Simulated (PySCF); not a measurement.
# C3HF2N2 at 3 levels of theory: results, times and hardware

C3HF2N2 (SMILES Fc1cnc(F)[n-]1) has 8 atoms, and is taken here with a charge of −1 and with spin multiplicity 1. An NMR calculation at the PBE0/pcSseg-1 level (124 basis functions) took 10 s in PySCF, on 1 thread of an Arm Neoverse V1.

Neighbour distances: C–F 1.36 to 1.37 Å, C–N 1.32 to 1.37 Å, C–C 1.37 Å, C–H 1.07 Å. NMR calculations, computed with PySCF 2.14.0 (with in-house routines). Settings: density fitting. Each one ran with 1 thread of an Arm Neoverse V1.

| Method | Basis | Mean C shielding (ppm) | Mean H shielding (ppm) | HOMO–LUMO gap (eV) | Wall time | Notes |
| --- | --- | --- | --- | --- | --- | --- |
| PBE0 | pcSseg-1 (124 functions) | 47.9 | 26.20 | 7.53 | 10 s | also field gradients and fields on a grid |
| WP04 | cc-pVTZ (224 functions) | 39.8 | 26.55 | 6.84 | 19 s | continuum solvent, cyclohexane |
| X3LYP | pcSseg-1 (124 functions) | 41.4 | 26.33 | 6.99 | 8.2 s | also field gradients |

No ratio to PBE0/pcSseg-1 is drawn for WP04/cc-pVTZ or X3LYP/pcSseg-1, since the runs differ in settings.

Each time is the wall time of a single run on a shared host, where other jobs can slow it. The results hold for the settings shown, and need not be converged.
